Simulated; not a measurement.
# C4H3F2N at 3 levels of theory: results, times and hardware

C4H3F2N (SMILES Fc1ccc(F)[nH]1) has 10 atoms, and is taken here as neutral and with spin multiplicity 1. A run at the CCSD(T)/def2-SVP level (113 basis functions) took 12 s, on 2 threads of an Intel Xeon Platinum 8375C (Ice Lake).

Neighbour distances include: C–F 1.32 Å, C–N 1.37 Å, C–C 1.36 to 1.44 Å, N–H 1.01 Å. Single points, run with an electronic-structure code. Hardware for each run: 2 threads of an Intel Xeon Platinum 8375C (Ice Lake).

| Method | Basis | Energy (hartree) | Correlation energy (hartree) | Wall time | Notes |
| --- | --- | --- | --- | --- | --- |
| MP2 | def2-TZVPP (259 functions) | −407.98666 | −1.31772 | 5.7 s | 7 frozen orbitals |
| CCSD(T) | def2-SVP (113 functions) | −407.29160 | −1.10338 | 12 s | 7 frozen orbitals |

No ratio is drawn from the two times, since the runs differ in settings.

Another geometry was used too. Neighbour distances include: C–F 1.33 to 1.34 Å, C–N 1.36 Å, C–C 1.36 to 1.42 Å, N–H 1.01 Å. Single point, run with an electronic-structure code. Settings: def2-SVP (113 functions); no search from other starts. r²SCAN-D4 took 1.5 s on 2 threads of an Intel Xeon Platinum 8375C (Ice Lake). Result: energy −408.12602 hartree, HOMO–LUMO gap 5.62 eV.

The CCSD(T)/def2-SVP run was launched with `dft run input.yaml --threads 2 --pin off --max-ram 5220MiB --events-out events.jsonl --progress --plain --runs-dir runs`.

Times are wall-clock times, each measured once on a shared host, where other jobs can slow it. The times of the program are those of a development build of December 2026. Unless noted, its times include a search for a lower state from other starts. Results belong to these settings; their convergence is not shown here.
